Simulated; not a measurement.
# What PBE and PBE0 cost for C26H26Se4Si2

C26H26Se4Si2 (SMILES C[Si](C)(C)C#Cc1ccc(-c2ccc(-c3ccc(-c4ccc(C#C[Si](C)(C)C)[se]4)[se]3)[se]2)[se]1) has 58 atoms, and is taken here as neutral and with spin multiplicity 3, which need not be its ground state. A run at the PBE0-D4/def2-SVP level (658 basis functions) needed 20 s, on one NVIDIA H100 GPU and 2 threads of an AMD EPYC 7R13 (Zen 3). Every run below took under a minute.

Neighbour distances: C–Se 1.89 to 1.90 Å, Si–C 1.85 to 1.89 Å, C–C 1.24 to 1.44 Å, C–H 1.10 to 1.11 Å. Single points, run with an electronic-structure code. Settings: def2-SVP (658 functions); unrestricted; no search from other starts; density fitting. Each run used one NVIDIA H100 GPU and 2 threads of an AMD EPYC 7R13 (Zen 3).

| Method | Energy (hartree) | Wall time | Notes |
| --- | --- | --- | --- |
| PBE-D4 | −11186.51161 | 8.5 s | started from an earlier run |
| PBE0-D4 | −11186.94589 | 20 s |  |

No cost ratio is given, since the runs differ in settings.

The PBE0-D4 run was launched with `dft run in.yaml --threads 2 --pin off --events-out ev --progress --plain --max-ram 20480MiB --backend cuda --devices 0, --max-vram 18GiB`.

Times are wall-clock times, each measured once on a host shared with other jobs, which makes it rough. Other jobs may have used the GPU too. The program was a development build of December 2026, and later builds may differ in speed. Results belong to these settings; their convergence is not shown here.
